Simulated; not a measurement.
# How long does CCSDT(Q) take for CGaN?

CGaN has 3 atoms, and is taken here as neutral and with spin multiplicity 3, which need not be its ground state. A run at the CCSDT(Q)/cc-pVTZ level (103 basis functions) needed 34 s, on one NVIDIA H100 GPU and 2 threads of an AMD EPYC 7R13 (Zen 3). Every run below took under a minute.

Neighbour distances: Ga–N 1.95 Å, C–N 1.18 Å. Single points, computed with an electronic-structure code. Settings: cc-pVTZ (103 functions); unrestricted.

| Method | Energy (hartree) | Correlation energy (hartree) | Wall time | Hardware | Notes |
| --- | --- | --- | --- | --- | --- |
| LDA | −2013.81214 | – | 14 s | 1 × NVIDIA H100 + 2 threads, AMD EPYC 7R13 (Zen 3) |  |
| PBE | −2017.23880 | – | 10 s | 1 × NVIDIA H100 + 2 threads, AMD EPYC 7R13 (Zen 3) |  |
| r²SCAN | −2017.57487 | – | 12 s | 1 × NVIDIA H100 + 2 threads, AMD EPYC 7R13 (Zen 3) |  |
| HF | −2015.54888 | – | 4.7 s | 1 thread, AMD EPYC 7R13 (Zen 3) |  |
| B3LYP | −2017.68662 | – | 11 s | 1 × NVIDIA H100 + 2 threads, AMD EPYC 7R13 (Zen 3) |  |
| PBE0 | −2017.27126 | – | 15 s | 1 × NVIDIA H100 + 2 threads, AMD EPYC 7R13 (Zen 3) |  |
| ωB97M-V | −2017.50810 | – | 11 s | 1 × NVIDIA H100 + 2 threads, AMD EPYC 7R13 (Zen 3) |  |
| B2PLYP | −2017.15736 | – | 11 s | 1 × NVIDIA H100 + 2 threads, AMD EPYC 7R13 (Zen 3) | 16 frozen orbitals |
| RPA@PBE | −2016.08764 | −0.61980 | 14 s | 1 × NVIDIA H100 + 2 threads, AMD EPYC 7R13 (Zen 3) | 16 frozen orbitals |
| CCSD(T) | −2015.92685 | −0.37795 | 16 s | 1 × NVIDIA H100 + 2 threads, AMD EPYC 7R13 (Zen 3) | 16 frozen orbitals |
| CCSDT(Q) | −2015.92913 | −0.38023 | 34 s | 1 × NVIDIA H100 + 2 threads, AMD EPYC 7R13 (Zen 3) | 16 frozen orbitals |

No ratio to PBE is drawn for the higher levels, because of searches for a lower state. CCSDT(Q) lies 2.28 millihartree below CCSD(T). A busy host probably lengthened several of these runs.

The CCSDT(Q) run was launched with `dft run in.yaml --threads 2 --pin off --events-out ev --progress --plain --max-ram 24576MiB --backend cuda --devices 0, --max-vram 18GiB`.

Each time is the wall time of a single run on a host shared with other jobs, which makes it rough. Other jobs may have used the GPU too. The times of the program are those of a development build of December 2026. Unless noted, its times include a search for a lower state from other starts. Results belong to these settings; their convergence is not shown here.
